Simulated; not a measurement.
# What PBE and HSE06 cost for CdZnS2

The system is a crystal of composition CdZnS2. A run at the HSE06 level (4 atoms, 4×4×2 k mesh) needed 16 s, on 4 threads of an Arm Neoverse N1.

Cell: 4 atoms, space group P4/mmm, edges of 3.740, 3.740 and 5.273 Å, angles of 90°, 18.44 Å³ per atom. Single points, run with an electronic-structure code. Settings: no spin polarisation.

| Method | Basis | k mesh | Gap (eV) | Pressure (GPa) | Wall time | Hardware | Notes |
| --- | --- | --- | --- | --- | --- | --- | --- |
| PBE | PAW, 420 eV | 6×6×4 | none | 1.9 | 1.6 s | 4 threads, Arm Neoverse N1 | also forces and stress |
| r²SCAN | PAW, 500 eV | 6×6×4 | none | – | 18 s | 4 threads, Arm Neoverse V1 | also bands on a path and Wannier functions |
| HSE06 | PAW, 420 eV | 4×4×2 | 0.20 | 0.6 | 16 s | 4 threads, Arm Neoverse N1 | also forces, stress and fields on a grid |

No ratio to PBE is drawn for r²SCAN or HSE06, since the runs differ in hardware or settings.

The HSE06 run was launched with `dft run input.yaml --threads 4 --pin off --max-ram 3686MiB --backend cpu --events-out ev --progress --plain --runs-dir out`.

Times are wall-clock times, each measured once on a host shared with other jobs, which makes it rough. The program was a development build of December 2026, and later builds may differ in speed. Gaps are read on the k mesh, which can miss the band edges. Results belong to these settings; their convergence is not shown here.
